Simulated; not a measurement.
# C4H6Cl2 at 3 levels of theory: results, times and hardware

C4H6Cl2 (SMILES ClC1CC(Cl)C1) has 12 atoms, and is taken here as neutral and with spin multiplicity 1. A run at the CCSD(T)/def2-SVP level (122 basis functions) finished in 28 s, on 2 threads of an Intel Xeon at 2.5 GHz (Skylake/Cascade Lake).

Neighbour distances: C–Cl 1.78 Å, C–C 1.53 Å, C–H 1.10 Å. Single points, run with an electronic-structure code. Each one ran with 2 threads of an Intel Xeon at 2.5 GHz (Skylake/Cascade Lake).

| Method | Basis | Energy (hartree) | Correlation energy (hartree) | Wall time | Notes |
| --- | --- | --- | --- | --- | --- |
| MP2 | def2-TZVPP (292 functions) | −1075.07261 | −1.05207 | 22 s | 14 frozen orbitals |
| CCSD(T) | def2-SVP (122 functions) | −1074.44342 | −0.91172 | 28 s | 14 frozen orbitals |

No cost ratio is given, since the runs differ in settings.

Another geometry was used too. Neighbour distances: C–Cl 1.77 to 1.78 Å, C–C 1.53 to 1.54 Å, C–H 1.09 Å. Single point, run with an electronic-structure code. Settings: def2-SVP (122 functions); no search from other starts. r²SCAN-D4 took 5.1 s on 2 threads of an Intel Xeon at 2.5 GHz (Skylake/Cascade Lake). Result: energy −1075.85578 hartree, HOMO–LUMO gap 6.86 eV.

The CCSD(T)/def2-SVP run was launched with `dft run input.yaml --threads 2 --pin off --max-ram 5220MiB --events-out events.jsonl --progress --plain --runs-dir runs`.

Each time is the wall time of a single run on a host shared with other jobs, which makes it rough. The program was a development build of December 2026, and later builds may differ in speed. Unless noted, its times include a search for a lower state from other starts. The results hold for the settings shown, and need not be converged.
